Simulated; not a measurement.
# C3H9Si at 2 levels of theory: results, times and hardware

C3H9Si (SMILES C[C+](C)[SiH3]) has 13 atoms, and is taken here with a charge of +1 and with spin multiplicity 1. A run at the r²SCAN-D4/def2-SVP level (105 basis functions) needed 4.2 s, on 1 thread of an AMD EPYC 7R43 (Zen 3). Every run below took under ten seconds.

Neighbour distances: Si–C 1.94 Å, C–C 1.44 Å, Si–H 1.46 Å, C–H 1.09 to 1.10 Å. Single points, computed with an electronic-structure code. Hardware for each run: 1 thread of an AMD EPYC 7R43 (Zen 3).
- r²SCAN-D4 (def2-SVP, 105 functions; no search from other starts): 4.2 s; energy −408.61526 hartree
- HF (STO-3G, 33 functions): 0.38 s; energy −402.83203 hartree

No cost ratio is given, since the runs differ in settings.

The r²SCAN-D4/def2-SVP run was launched with `dft run input.yaml --threads 1 --pin off --max-ram 2610MiB --events-out events.jsonl --progress --plain --runs-dir runs`.

Times are wall-clock times, each measured once on a host shared with other jobs, which makes it rough. The times of the program are those of a development build of December 2026. Unless noted, its times include a search for a lower state from other starts. Results belong to these settings; their convergence is not shown here.
